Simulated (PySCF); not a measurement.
# The cost of calculations on C7H5N

C7H5N (SMILES C#CC=CC=CC#N) has 13 atoms, and is taken here as neutral and with spin multiplicity 1. An NMR calculation at the PBE0/pcSseg-1 level (161 basis functions) took 18 s in PySCF, on 1 thread of an Arm Neoverse V1.

Neighbour distances: C–N 1.15 Å, C–C 1.20 to 1.43 Å, C–H 1.05 to 1.08 Å. NMR calculations, run with PySCF 2.14.0 (with in-house routines). Settings: pcSseg-1 (161 functions); density fitting. Hardware for each run: 1 thread of an Arm Neoverse V1.
- B97-2: 14 s; mean C shielding 69.0 ppm, mean H shielding 25.81 ppm, HOMO–LUMO gap 4.28 eV
- PBE0 (also field gradients and a triplet excitation): 18 s; mean C shielding 66.8 ppm, mean H shielding 25.65 ppm, HOMO–LUMO gap 4.54 eV

No cost ratio is given, since the runs differ in settings.

Each time is the wall time of a single run on a host shared with other jobs, which makes it rough. Results belong to these settings; their convergence is not shown here.
